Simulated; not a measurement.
# What HF and r²SCAN cost for CH4BNaO

CH4BNaO has 8 atoms, and is taken here as neutral and with spin multiplicity 1. A run at the r²SCAN-D4/def2-SVP level (77 basis functions) took 1.4 s, on 2 threads of an Arm Neoverse V1.

Neighbour distances include: C–O 1.23 Å, B–O 1.29 Å, Na–H 1.57 Å, C–H 1.11 Å. No bond of normal length joins CH3BO and NaH, which come within 2.47 Å. Single points, run with an electronic-structure code. Hardware for each run: 2 threads of an Arm Neoverse V1.
- r²SCAN-D4 (def2-SVP, 77 functions; no search from other starts): 1.4 s; energy −302.42687 hartree
- HF (STO-3G, 28 functions): 0.12 s; energy −297.57258 hartree

No ratio is drawn from the two times, since the runs differ in settings.

The r²SCAN-D4/def2-SVP run was launched with `dft run input.yaml --threads 2 --pin off --max-ram 4350MiB --events-out events.jsonl --progress --plain --runs-dir runs`.

Each time is the wall time of a single run on a host shared with other jobs, which makes it rough. The program was a development build of December 2026, and later builds may differ in speed. Unless noted, its times include a search for a lower state from other starts. Results belong to these settings; their convergence is not shown here.
